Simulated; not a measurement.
# How long does CCSD(T) take for CH4AlB?

CH4AlB (SMILES B[CH2][Al]) has 7 atoms, and is taken here as neutral and with spin multiplicity 1. A run at the CCSD(T)/def2-TZVPP level (160 basis functions) took 44 s, on 1 thread of an Intel Xeon at 2.5 GHz (Skylake/Cascade Lake).

Neighbour distances: Al–C 2.05 Å, B–C 1.51 Å, C–H 1.10 Å, B–H 1.20 Å. Single points, computed with an electronic-structure code. Each run used 1 thread of an Intel Xeon at 2.5 GHz (Skylake/Cascade Lake).
- PBE0 (def2-TZVPD, 153 functions; also forces): 9.7 s; energy −307.57282 hartree, HOMO–LUMO gap 4.23 eV, dipole 1.61 D
- CCSD(T) (def2-TZVPP, 160 functions; 7 frozen orbitals): 44 s; energy −307.18031 hartree, correlation energy −0.38872 hartree

No cost ratio is given, since the runs differ in settings.

Another geometry was used too. Neighbour distances: Al–C 2.04 Å, B–C 1.53 Å, C–H 1.11 Å, B–H 1.18 Å. Single point, run with an electronic-structure code. Settings: def2-SVP (66 functions); no search from other starts. r²SCAN-D4 took 2.0 s on 1 thread of an Intel Xeon at 2.5 GHz (Skylake/Cascade Lake). Result: energy −307.53974 hartree.

The CCSD(T)/def2-TZVPP run was launched with `dft run input.yaml --threads 1 --pin off --max-ram 2610MiB --events-out events.jsonl --progress --plain --runs-dir runs`.

Times are wall-clock times, each measured once on a host shared with other jobs, which makes it rough. The times of the program are those of a development build of December 2026. Unless noted, its times include a search for a lower state from other starts. Results belong to these settings; their convergence is not shown here.
